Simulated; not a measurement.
# The cost of calculations on C4H7N3OS

C4H7N3OS (SMILES CCS(=O)c1nnc[nH]1) has 16 atoms, and is taken here as neutral and with spin multiplicity 1. A run at the CCSD(T)/def2-SVP level (165 basis functions) needed 3.4 min, on 2 threads of an Intel Xeon at 2.5 GHz (Skylake/Cascade Lake). Every run below took under five minutes.

Neighbour distances include: S–O 1.52 Å, C–S 1.81 to 1.86 Å, N–N 1.37 Å, C–N 1.31 to 1.37 Å. Single points, run with an electronic-structure code. Each one ran with 2 threads of an Intel Xeon at 2.5 GHz (Skylake/Cascade Lake).

| Method | Basis | Energy (hartree) | Correlation energy (hartree) | Wall time | Notes |
| --- | --- | --- | --- | --- | --- |
| MP2 | def2-TZVPP (388 functions) | −793.05761 | −1.68401 | 59 s | 13 frozen orbitals |
| CCSD(T) | def2-SVP (165 functions) | −792.21235 | −1.46132 | 3.4 min | 13 frozen orbitals |

No ratio is drawn from the two times, since the runs differ in settings.

Another geometry was used too. Neighbour distances include: S–O 1.47 Å, C–S 1.80 to 1.86 Å, N–N 1.34 Å, C–N 1.30 to 1.36 Å. Single point, computed with an electronic-structure code. Settings: def2-SVP (165 functions); no search from other starts. r²SCAN-D4 took 6.6 s on 2 threads of an Intel Xeon at 2.5 GHz (Skylake/Cascade Lake). Result: energy −793.57472 hartree, HOMO–LUMO gap 4.83 eV.

The CCSD(T)/def2-SVP run was launched with `dft run input.yaml --threads 2 --pin off --max-ram 5220MiB --events-out events.jsonl --progress --plain --runs-dir runs`.

Each time is the wall time of a single run on a shared host, where other jobs can slow it. The times of the program are those of a development build of December 2026. Unless noted, its times include a search for a lower state from other starts. Results belong to these settings; their convergence is not shown here.
